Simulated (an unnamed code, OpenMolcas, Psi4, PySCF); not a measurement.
The cost of calculations on SnH3O2

SnH3O2 (SMILES [OH][SnH][OH]) has 6 atoms, and is taken here as neutral and with spin multiplicity 2. A run at the CCSD(T)/def2-SVPD level (102 basis functions) finished in 3.1 min in the unnamed code, on 1 thread of an Arm Neoverse V1.

Neighbour distances: Sn–O 1.96 to 1.98 Å, Sn–H 1.75 Å, O–H 0.96 Å. Single points, run with the unnamed code. Settings: def2-SVPD (102 functions); unrestricted; core potential. Hardware for each run: 1 thread of an Arm Neoverse V1.

Method   Energy (hartree)  Correlation energy (hartree)  Wall time  Notes
PBE      −366.27925        –                             11 s
SVWN5    −365.02065        –                             6.9 s
r²SCAN   −366.44378        –                             25 s
HF       −364.70654        –                             5.4 s
B3LYP    −366.51276        –                             16 s
BHLYP    −366.28536        –                             16 s
ωB97X    −366.43627        –                             62 s
B2PLYP   −366.04254        –                             21 s       6 frozen orbitals
MP2      −365.22149        −0.51495                      6.0 s      6 frozen orbitals
RPA@PBE  −365.46145        −0.80721                      23 s       6 frozen orbitals
CCSD(T)  −365.25419        −0.54765                      3.1 min    6 frozen orbitals

No ratio to PBE is drawn for the higher levels, because of different settings or searches for a lower state. MP2 gives 94 % of the correlation energy of CCSD(T).

The geometry is the same as above. Single points, computed with Psi4 1.11. Settings: def2-SVPD (102 functions); unrestricted; core potential.

Method  Energy (hartree)  Correlation energy (hartree)  Dipole (D)  Hardware                                             Notes
PBE     −366.27925        –                             2.26        1 thread, Intel Xeon 6975P-C (Granite Rapids)        also forces
r²SCAN  −366.44392        –                             2.39        1 thread, Intel Xeon 6975P-C (Granite Rapids)        also forces
HF      −364.70654        –                             3.04        1 thread, Intel Xeon 6975P-C (Granite Rapids)        also forces
TPSSh   −366.36103        –                             2.38        1 thread, Intel Xeon 6975P-C (Granite Rapids)        also forces
B2PLYP  −366.04254        –                             –           1 thread, Intel Xeon Platinum 8259CL (Cascade Lake)  6 frozen orbitals; density fitting for correlation
MP2     −365.22148        −0.51495                      –           1 thread, Intel Xeon 6975P-C (Granite Rapids)        6 frozen orbitals
MP3     −365.22425        −0.51771                      –           1 thread, Intel Xeon Platinum 8259CL (Cascade Lake)  6 frozen orbitals

The geometry is the same as above. Single points, run with OpenMolcas 26.06. Settings: def2-SVPD (102 functions); unrestricted; core potential. Each run used 1 thread of an Intel Xeon 6975P-C (Granite Rapids).

Method  Energy (hartree)  Dipole (D)  Notes
PBE     −366.27925        2.26        also forces
r²SCAN  −366.44370        2.39
HF      −364.70654        3.04        also forces
B3LYP   −366.51276        2.51        also forces

The geometry is the same as above. Single points with forces, run with PySCF 2.14.0. Settings: unrestricted; core potential. Each one ran with 1 thread of an Intel Xeon Platinum 8488C (Sapphire Rapids).

Method  Basis                      Energy (hartree)  Correlation energy (hartree)  Dipole (D)  Notes
BLYP    def2-TZVP (130 functions)  −366.55053        –                             2.30
HF      def2-SVP (69 functions)    −364.68162        –                             3.22
PBE0    def2-SVP (69 functions)    −366.25289        –                             2.47
MP2     def2-SVP (69 functions)    −365.16111        −0.47949                      –           6 frozen orbitals

The CCSD(T)/def2-SVPD run was launched with:
    dft run job.yaml --threads 1 --pin off --max-ram 3480MiB --events-out events.jsonl --progress --plain --runs-dir runs

Each time is the wall time of a single run on a shared host, where other jobs can slow it. The times of the unnamed code are those of a development build of December 2026. Unless noted, its times include a search for a lower state from other starts. Results belong to these settings; their convergence is not shown here.
